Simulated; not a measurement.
# How long does CCSD(T) take for C2H3Si?

C2H3Si has 6 atoms, and is taken here with a charge of −1 and with spin multiplicity 1. A run at the CCSD(T)/def2-TZVPPD level (173 basis functions) needed 22 s, on 2 threads of an Arm Neoverse V2. Every run below took under a minute.

Neighbour distances: Si–C 1.85 to 2.21 Å, C–C 1.37 Å, Si–H 1.56 Å, C–H 1.10 to 1.13 Å. Single points, run with an electronic-structure code. Settings: def2-TZVPPD (173 functions). Each one ran with 2 threads of an Arm Neoverse V2.
- PBE-D4: 1.4 s; energy −367.17394 hartree
- r²SCAN-D4: 3.2 s; energy −367.34190 hartree
- B3LYP-D4: 2.0 s; energy −367.45362 hartree
- PBE0-D4: 1.8 s; energy −367.20116 hartree, HOMO–LUMO gap 3.32 eV
- ωB97M-V: 7.5 s; energy −367.36382 hartree
- CCSD(T) (7 frozen orbitals): 22 s; energy −366.79736 hartree, correlation energy −0.50282 hartree

On like hardware and at like settings, r²SCAN-D4 took about 2.2 times as long as PBE-D4, ωB97M-V about 5.2 times and CCSD(T) about 15 times. The highest filled level lies above zero in at least one run, where the extra charge is then held only by the finite basis.

The CCSD(T) run was launched with `dft run in.yaml --threads 2 --pin off --events-out ev --progress --plain --max-ram 4352MiB`.

Each time is the wall time of a single run on a shared host, where other jobs can slow it. The times of the program are those of a development build of December 2026. Unless noted, its times include a search for a lower state from other starts. The results hold for the settings shown, and need not be converged.
